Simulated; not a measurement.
# N2H4S: results and run times by method

N2H4S (SMILES N=[SH]N) has 7 atoms, and is taken here as neutral and with spin multiplicity 1. A run at the CCSD(T)/def2-TZVPP level (160 basis functions) finished in 43 s, on 2 threads of an AMD EPYC (Zen 3). Every run below took under a minute.

Neighbour distances: N–S 1.55 to 1.76 Å, S–H 1.38 Å, N–H 1.01 Å. Single points, computed with an electronic-structure code. Each run used 2 threads of an AMD EPYC (Zen 3).
- r²SCAN-D4 (def2-SVP, 66 functions; no search from other starts): 3.0 s; energy −509.70216 hartree
- HF (STO-3G, 23 functions): 0.60 s; energy −502.75937 hartree

No ratio is drawn from the two times, since the runs differ in settings.

Another geometry was used too. Neighbour distances: N–S 1.56 to 1.70 Å, S–H 1.35 Å, N–H 1.01 to 1.02 Å. Single point, run with an electronic-structure code. Settings: def2-TZVPP (160 functions). CCSD(T) (7 frozen orbitals) took 43 s on 2 threads of an AMD EPYC (Zen 3). Result: energy −509.40433 hartree, correlation energy −0.67399 hartree.

The CCSD(T)/def2-TZVPP run was launched with `dft run input.yaml --threads 2 --pin off --max-ram 4350MiB --events-out events.jsonl --progress --plain --runs-dir runs`.

Each time is the wall time of a single run on a shared host, where other jobs can slow it. The times of the program are those of a development build of December 2026. Unless noted, its times include a search for a lower state from other starts. Results belong to these settings; their convergence is not shown here.
